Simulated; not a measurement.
C2H6Br2GaN at 2 levels of theory: results, times and hardware

C2H6Br2GaN has 12 atoms, and is taken here with a charge of −1 and with spin multiplicity 2. A run at the B3LYP5/6-31G level (120 basis functions) finished in 72 s, on 2 threads of an AMD EPYC 7R13 (Zen 3). Every run below took under five minutes.

Neighbour distances: Ga–Br 2.27 Å, Ga–N 1.80 Å, C–N 1.44 Å, C–H 1.09 to 1.10 Å. Single points, run with an electronic-structure code. Settings: 6-31G (120 functions). Hardware for each run: 2 threads of an AMD EPYC 7R13 (Zen 3).

Method  Energy (hartree)  Wall time  Notes
wPBEh   −7205.70847       17 s       unrestricted; density fitting; also forces
B3LYP5  −7206.34773       72 s       restricted open-shell

No cost ratio is given, since the runs differ in settings.

The B3LYP5 run was launched with:
    dft run in.yaml --threads 2 --pin off --events-out ev --progress --plain --max-ram 22528MiB --backend cpu

Times are wall-clock times, each measured once on a shared host, where other jobs can slow it. The times of the program are those of a development build of December 2026. Unless noted, its times include a search for a lower state from other starts. The results hold for the settings shown, and need not be converged.
